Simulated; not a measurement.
# The cost of calculations on CH5GaSSi

CH5GaSSi has 9 atoms, and is taken here as neutral and with spin multiplicity 1. A geometry optimisation at the PBE0-D4/def2-SVP level (107 basis functions) finished in 38 s, on 2 threads of an Intel Xeon 6975P-C (Granite Rapids).

Neighbour distances at the start include: Ga–S 2.71 Å, Ga–Si 2.77 Å, C–S 1.81 Å, Si–C 1.84 Å. Geometry optimisations, run with an electronic-structure code. Settings: def2-SVP (107 functions).
- PBE-D4: 29 s on 4 threads of an Intel Xeon Platinum 8259CL (Cascade Lake); energy −2652.48376 hartree, dipole 0.40 D
- PBE0-D4: 38 s on 2 threads of an Intel Xeon 6975P-C (Granite Rapids); energy −2652.59071 hartree, dipole 0.61 D

No cost ratio is given, since the runs differ in hardware and settings.

The PBE0-D4 run was launched with `dft run input.yaml --threads 2 --pin off --max-ram 3072MiB --backend cpu --events-out ev --progress --plain --runs-dir out`.

Each time is the wall time of a single run on a shared host, where other jobs can slow it. The program was a development build of December 2026, and later builds may differ in speed. Unless noted, its times include a search for a lower state from other starts. The results hold for the settings shown, and need not be converged.
